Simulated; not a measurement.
# How long does HSE06 take for BSi7O15?

The system is a supercell of composition BSi7O15 with a charge of −1 per cell. A run at the HSE06 level (23 atoms, 1×1×1 shifted k mesh) took 7.7 s, on one NVIDIA H100 GPU and 2 threads of an AMD EPYC 7R13 (Zen 3), building on an earlier run. Every run below took under ten seconds.

Cell: 23 atoms, edges of 8.726, 8.726 and 7.186 Å, angles of 65.7°, 65.7° and 48.6°, 15.93 Å³ per atom. Single points with forces, run with an electronic-structure code. Settings: a 1×1×1 shifted k mesh; no spin polarisation. Each one ran with one NVIDIA H100 GPU and 2 threads of an AMD EPYC 7R13 (Zen 3).
- PBE (plane waves to 550 eV with PAW (an earlier set)): 3.9 s; gap 4.44 eV, largest force 0.009 eV/Å
- r²SCAN (plane waves to 500 eV with PAW (an earlier set)): 4.3 s; gap 4.81 eV, largest force 0.428 eV/Å
- HSE06 (plane waves to 420 eV with PAW (an earlier set); started from an earlier run; also populations and analysis of states): 7.7 s; gap 5.70 eV, largest force 0.446 eV/Å

No ratio to PBE is drawn for r²SCAN or HSE06, since the runs differ in settings.

Times are wall-clock times, each measured once on a shared host, where other jobs can slow it. Other jobs may have used the GPU too. The times of the program are those of a development build of December 2026. Gaps lie between the cell's highest filled and lowest empty level on the k mesh. The 1×1×1 mesh is coarse, and a denser one would cost more. The results hold for the settings shown, and need not be converged.
